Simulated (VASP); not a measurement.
# What PBE and r²SCAN cost for FeOBr

The system is a crystal of composition FeOBr. A run at the r²SCAN level (6 atoms, 9×9×5 k mesh) took 3.7 min in VASP, with 1 MPI rank on an Intel Xeon 6975P-C (Granite Rapids). Every run below took under five minutes.

Cell: 6 atoms, space group P4/nmm, edges of 3.461, 3.461 and 7.160 Å, angles of 90°, 14.29 Å³ per atom. Single point with forces, stress and fields on a grid, computed with VASP 6.6.1. Settings: plane waves to 600 eV with PAW (Br, Fe, O); a 10×10×5 k mesh; no spin polarisation. PBE took 3.0 min with 1 MPI rank on an AMD EPYC (Zen 5). Result: no gap, pressure −6.0 GPa, largest force 1.610 eV/Å.

The forces show that the atoms are well away from equilibrium.

Another cell: 6 atoms, space group P4/nmm, edges of 3.571, 3.571 and 6.855 Å, angles of 90°, 14.57 Å³ per atom. Single point with forces and stress, computed with VASP 6.6.1. Settings: plane waves to 520 eV with PAW (Br, Fe, O); a 9×9×5 k mesh; no spin polarisation. r²SCAN took 3.7 min with 1 MPI rank on an Intel Xeon 6975P-C (Granite Rapids). Result: no gap, pressure −13.2 GPa, largest force 4.000 eV/Å.

The forces show that the atoms are well away from equilibrium. The time of r²SCAN includes a first step with PBE, which took 58 s.

Each step of the r²SCAN run was launched with `mpirun -np 1 vasp_std > vasp.out`.

Each time is the wall time of a single run on a host shared with other jobs, which makes it rough. Results belong to these settings; their convergence is not shown here.
